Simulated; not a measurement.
Cd2H2Br2 at 10 levels of theory: results, times and hardware

Cd2H2Br2 has 6 atoms, and is taken here as neutral and with spin multiplicity 1. A run at the CCSD(T)/def2-SVP level (136 basis functions) needed 61 s, on 4 threads of an Arm Neoverse V1, building on an earlier run. Every run below took under five minutes.

Neighbour distances: Cd–Br 2.66 to 2.67 Å, Cd–H 1.67 Å. Single points, run with an electronic-structure code. Settings: no search from other starts. Each run used 4 threads of an Arm Neoverse V1.

Method      Basis                      Energy (hartree)  Correlation energy (hartree)  HOMO–LUMO gap (eV)  Wall time  Notes
PBE-D4      def2-TZVP (188 functions)  −5484.38445       –                             4.99                2.6 s      core potential; started from an earlier run
revPBE-D4   def2-TZVP (188 functions)  −5484.81951       –                             5.05                2.6 s      core potential; started from an earlier run
r²SCAN-D4   def2-TZVP (188 functions)  −5485.24326       –                             5.59                6.5 s      core potential; started from an earlier run
HF          STO-3G (92 functions)      −15913.90553      –                             15.52               1.1 s
PBE0-D4     def2-TZVP (188 functions)  −5484.54850       –                             6.94                4.9 s      core potential; started from an earlier run
r²SCANh-D4  def2-TZVP (188 functions)  −5485.21266       –                             6.28                8.5 s      core potential; started from an earlier run
ωB97M-V     def2-TZVP (188 functions)  −5484.73688       –                             10.76               16 s       core potential; started from an earlier run
MP2         def2-TZVP (188 functions)  −5481.41212       −1.57003                      –                   3.9 s      18 frozen orbitals; core potential; started from an earlier run
RPA@PBE     def2-TZVP (188 functions)  −5481.92670       −2.16781                      –                   7.0 s      18 frozen orbitals; core potential; started from an earlier run
CCSD(T)     def2-SVP (136 functions)   −5480.36520       −1.22797                      –                   61 s       18 frozen orbitals; core potential; started from an earlier run

No ratio to PBE-D4/def2-TZVP is drawn for the higher levels, because of different settings or a start from an earlier run.

The CCSD(T)/def2-SVP run was launched with:
    dft run in.yaml --threads 4 --pin off --events-out ev --progress --plain --max-ram 3916MiB

Each time is the wall time of a single run on a host shared with other jobs, which makes it rough. The times of the program are those of a development build of December 2026. Results belong to these settings; their convergence is not shown here.
